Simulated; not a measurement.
# C3H6BClO at 11 levels of theory: results, times and hardware

C3H6BClO has 12 atoms, and is taken here as neutral and with spin multiplicity 1. A run at the CCSD(T)/def2-TZVPP level (281 basis functions) took 6.1 min, on 4 threads of an Arm Neoverse V1.

Neighbour distances include: B–Cl 1.93 Å, C–O 1.29 Å, C–C 1.49 to 1.56 Å, B–C 1.59 to 1.64 Å. Single points, computed with an electronic-structure code. Hardware for each run: 4 threads of an Arm Neoverse V1.

| Method | Basis | Energy (hartree) | Correlation energy (hartree) | HOMO–LUMO gap (eV) | Dipole (D) | Wall time | Notes |
| --- | --- | --- | --- | --- | --- | --- | --- |
| LDA | def2-TZVPP (281 functions) | −674.87361 | – | 2.86 | – | 1.9 s |  |
| BLYP-D4 | def2-TZVPP (281 functions) | −678.20092 | – | 2.97 | – | 3.2 s |  |
| B97M-V | def2-TZVPP (281 functions) | −678.14415 | – | 3.57 | – | 14 s |  |
| r²SCAN-D4 | def2-TZVPP (281 functions) | −678.11769 | – | 3.44 | 5.21 | 7.0 s | also forces |
| HSE06-D4 | def2-TZVPP (281 functions) | −677.85051 | – | 4.48 | – | 5.0 s |  |
| LC-ωPBE | def2-TZVPP (281 functions) | −678.00065 | – | 10.29 | – | 3.7 s |  |
| PBE0-D4 | def2-TZVPP (281 functions) | −677.87088 | – | 5.27 | – | 4.8 s |  |
| PBE-QIDH | def2-TZVPP (281 functions) | −677.74351 | – | – | – | 9.5 s | 10 frozen orbitals |
| MP2 | def2-QZVPP (535 functions) | −677.32441 | −1.10198 | – | – | 37 s | 10 frozen orbitals |
| RPA@PBE | def2-TZVPP (281 functions) | −677.80732 | −1.67822 | – | – | 8.5 s | 10 frozen orbitals |
| CCSD(T) | def2-TZVPP (281 functions) | −677.32132 | −1.12123 | – | – | 6.1 min | 10 frozen orbitals |

With matching settings and hardware, PBE-QIDH/def2-TZVPP took about 5.0 times as long as LDA/def2-TZVPP, RPA@PBE/def2-TZVPP about 4.5 times and CCSD(T)/def2-TZVPP about 190 times. No ratio to LDA/def2-TZVPP is drawn for r²SCAN-D4/def2-TZVPP or MP2/def2-QZVPP, since the runs differ in settings.

The CCSD(T)/def2-TZVPP run was launched with `dft run in.yaml --threads 4 --pin off --events-out ev --progress --plain --max-ram 10444MiB`.

Each time is the wall time of a single run on a host shared with other jobs, which makes it rough. The program was a development build of December 2026, and later builds may differ in speed. Unless noted, its times include a search for a lower state from other starts. Results belong to these settings; their convergence is not shown here.
